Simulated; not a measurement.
How long does CCSD(T) take for AlBH3I?

AlBH3I has 6 atoms, and is taken here as neutral and with spin multiplicity 1. A run at the CCSD(T)/def2-TZVPP level (165 basis functions) needed 20 s, on 2 threads of an Intel Xeon 6975P-C (Granite Rapids).

Neighbour distances include: Al–I 3.19 Å, B–I 2.08 Å, Al–B 2.16 Å, I–H 1.76 Å. Single points, computed with an electronic-structure code. Settings: def2-TZVPP (165 functions); core potential. Hardware for each run: 2 threads of an Intel Xeon 6975P-C (Granite Rapids).

Method     Energy (hartree)  Correlation energy (hartree)  HOMO–LUMO gap (eV)  Wall time  Notes
PBE-D4     −566.40170        –                             –                   1.5 s
r²SCAN-D4  −566.64657        –                             –                   1.8 s
B3LYP-D4   −566.70911        –                             –                   1.5 s
PBE0-D4    −566.44075        –                             2.93                1.6 s
ωB97M-V    −566.50448        –                             –                   4.5 s
CCSD(T)    −565.49506        −0.74926                      –                   20 s       10 frozen orbitals

On like hardware and at like settings, r²SCAN-D4 took about 1.2 times as long as PBE-D4, ωB97M-V about 3.0 times and CCSD(T) about 13 times.

The CCSD(T) run was launched with:
    dft run in.yaml --threads 2 --pin off --events-out ev --progress --plain --max-ram 4352MiB

Each time is the wall time of a single run on a host shared with other jobs, which makes it rough. The times of the program are those of a development build of December 2026. Unless noted, its times include a search for a lower state from other starts. The results hold for the settings shown, and need not be converged.
